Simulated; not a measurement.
# C9H20BrN at 4 levels of theory: results, times and hardware

C9H20BrN has 31 atoms, and is taken here with a charge of +1 and with spin multiplicity 2. A run at the PBE0-D4/def2-SVP level (272 basis functions) took 61 s, on 4 threads of an Arm Neoverse V1.

Neighbour distances: C–N 1.51 to 1.53 Å, C–C 1.52 to 1.56 Å, C–H 1.10 to 1.12 Å. No bond of normal length joins C9H20N and Br, which come within 2.40 Å. Single points, run with an electronic-structure code. Each run used 4 threads of an Arm Neoverse V1.

| Method | Basis | Energy (hartree) | Wall time | Notes |
| --- | --- | --- | --- | --- |
| PBE-D4 | def2-SVP (272 functions) | −2982.09187 | 33 s | unrestricted; no search from other starts; started from an earlier run |
| B97M-V | def2-mTZVPP (331 functions) | −2983.28742 | 5.0 min | restricted open-shell |
| PBE0-D4 | def2-SVP (272 functions) | −2982.25800 | 61 s | unrestricted; no search from other starts |
| r²SCANh-D4 | def2-SVP (272 functions) | −2982.74964 | 59 s | unrestricted; no search from other starts; started from an earlier run |

No ratio to PBE-D4/def2-SVP is drawn for B97M-V/def2-mTZVPP, PBE0-D4/def2-SVP or r²SCANh-D4/def2-SVP, because of different settings or a start from an earlier run.

The PBE0-D4/def2-SVP run was launched with `dft run in.yaml --threads 4 --pin off --events-out ev --progress --plain --max-ram 6963MiB`.

Each time is the wall time of a single run on a shared host, where other jobs can slow it. The times of the program are those of a development build of December 2026. Unless noted, its times include a search for a lower state from other starts. Results belong to these settings; their convergence is not shown here.
